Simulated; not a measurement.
# Timings for C3H5BN2: r²SCAN, CCSD(T) and more

C3H5BN2 (SMILES Bc1cc[nH]n1) has 11 atoms, and is taken here as neutral and with spin multiplicity 1. A run at the CCSD(T)/def2-SVP level (109 basis functions) needed 19 s, on 2 threads of an Intel Xeon at 2.5 GHz (Skylake/Cascade Lake). Every run below took under a minute.

Neighbour distances include: N–N 1.32 Å, C–N 1.36 to 1.37 Å, C–C 1.38 to 1.43 Å, B–C 1.53 Å. Single points, computed with an electronic-structure code. Each run used 2 threads of an Intel Xeon at 2.5 GHz (Skylake/Cascade Lake).
- MP2 (def2-TZVPP, 256 functions; 6 frozen orbitals): 17 s; energy −251.12448 hartree, correlation energy −0.98037 hartree
- CCSD(T) (def2-SVP, 109 functions; 6 frozen orbitals): 19 s; energy −250.73587 hartree, correlation energy −0.87228 hartree

No cost ratio is given, since the runs differ in settings.

Another geometry was used too. Neighbour distances include: N–N 1.32 Å, C–N 1.34 to 1.36 Å, C–C 1.37 to 1.42 Å, B–C 1.53 Å. Single point, run with an electronic-structure code. Settings: def2-SVP (109 functions); no search from other starts. r²SCAN-D4 took 3.6 s on 2 threads of an Intel Xeon at 2.5 GHz (Skylake/Cascade Lake). Result: energy −251.30678 hartree, HOMO–LUMO gap 4.41 eV.

The CCSD(T)/def2-SVP run was launched with `dft run input.yaml --threads 2 --pin off --max-ram 5220MiB --events-out events.jsonl --progress --plain --runs-dir runs`.

Each time is the wall time of a single run on a host shared with other jobs, which makes it rough. The program was a development build of December 2026, and later builds may differ in speed. Unless noted, its times include a search for a lower state from other starts. Results belong to these settings; their convergence is not shown here.
